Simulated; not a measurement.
# CH6FGeNO at 2 levels of theory: results, times and hardware

CH6FGeNO (SMILES [CH3][Ge]([NH2])([OH])[F]) has 11 atoms, and is taken here as neutral and with spin multiplicity 3, which need not be its ground state. A run at the PBE0/def2-SVPD level (172 basis functions) finished in 33 s, on 2 threads of an AMD EPYC (Zen 3). Every run below took under a minute.

Neighbour distances include: Ge–F 1.74 Å, Ge–O 1.76 Å, Ge–N 1.82 Å, Ge–C 1.92 Å. Single point, run with an electronic-structure code. Settings: def2-SVPD (172 functions); unrestricted. PBE0 took 33 s on 2 threads of an AMD EPYC (Zen 3). Result: energy −2347.42085 hartree.

Another geometry was used too. Neighbour distances include: Ge–F 1.77 Å, Ge–O 1.73 Å, Ge–N 1.82 Å, Ge–C 1.97 Å. Single point, run with an electronic-structure code. Settings: def2-SVP (118 functions); unrestricted; no search from other starts. r²SCAN-D4 took 14 s on 2 threads of an AMD EPYC (Zen 3). Result: energy −2347.79207 hartree.

The PBE0/def2-SVPD run was launched with `dft run input.yaml --threads 2 --pin off --max-ram 4350MiB --events-out events.jsonl --progress --plain --runs-dir runs`.

Times are wall-clock times, each measured once on a shared host, where other jobs can slow it. The program was a development build of December 2026, and later builds may differ in speed. Unless noted, its times include a search for a lower state from other starts. Results belong to these settings; their convergence is not shown here.
